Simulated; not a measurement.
# Ti2F2: results and run times by method

Ti2F2 has 4 atoms, and is taken here with a charge of +1 and with spin multiplicity 2. A run at the PBE0-D4/def2-TZVP level (152 basis functions) took 11 s, on 4 threads of an Arm Neoverse V1, building on an earlier run. Every run below took under five minutes.

Neighbour distances: Ti–Ti 1.97 Å, Ti–F 1.98 Å. Single points, computed with an electronic-structure code. Settings: def2-TZVP (152 functions); unrestricted; no search from other starts; started from an earlier run. Hardware for each run: 4 threads of an Arm Neoverse V1.

| Method | Energy (hartree) | Wall time |
| --- | --- | --- |
| PBE-D4 | −1897.89996 | 11 s |
| r²SCAN-D4 | −1898.37059 | 68 s |
| PBE0-D4 | −1897.89824 | 11 s |

No ratio to PBE-D4 is drawn for r²SCAN-D4 or PBE0-D4, because of a start from an earlier run. ⟨S²⟩ of the unrestricted determinant reaches 1.20, against 0.75 for a pure spin state.

The PBE0-D4 run was launched with `dft run in.yaml --threads 4 --pin off --events-out ev --progress --plain --max-ram 3916MiB`.

Each time is the wall time of a single run on a host shared with other jobs, which makes it rough. The program was a development build of December 2026, and later builds may differ in speed. Results belong to these settings; their convergence is not shown here.
